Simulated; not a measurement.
# Si3H3O at 2 levels of theory: results, times and hardware

Si3H3O (SMILES O=[Si]=[Si][SiH3]) has 7 atoms, and is taken here as neutral and with spin multiplicity 2. A run at the r²SCAN-D4/def2-SVP level (83 basis functions) finished in 2.8 s, on 2 threads of an AMD EPYC 7R43 (Zen 3).

Neighbour distances: Si–Si 2.21 to 2.32 Å, Si–O 1.51 Å, Si–H 1.47 Å. Single points, run with an electronic-structure code. Settings: unrestricted. Hardware for each run: 2 threads of an AMD EPYC 7R43 (Zen 3).

| Method | Basis | Energy (hartree) | Wall time | Notes |
| --- | --- | --- | --- | --- |
| r²SCAN-D4 | def2-SVP (83 functions) | −944.99009 | 2.8 s | no search from other starts |
| HF | STO-3G (35 functions) | −932.26415 | 1.2 s |  |

No ratio is drawn from the two times, since the runs differ in settings. ⟨S²⟩ of the unrestricted determinant reaches 1.20, against 0.75 for a pure spin state.

The r²SCAN-D4/def2-SVP run was launched with `dft run input.yaml --threads 2 --pin off --max-ram 4350MiB --events-out events.jsonl --progress --plain --runs-dir runs`.

Times are wall-clock times, each measured once on a host shared with other jobs, which makes it rough. The program was a development build of December 2026, and later builds may differ in speed. Unless noted, its times include a search for a lower state from other starts. The results hold for the settings shown, and need not be converged.
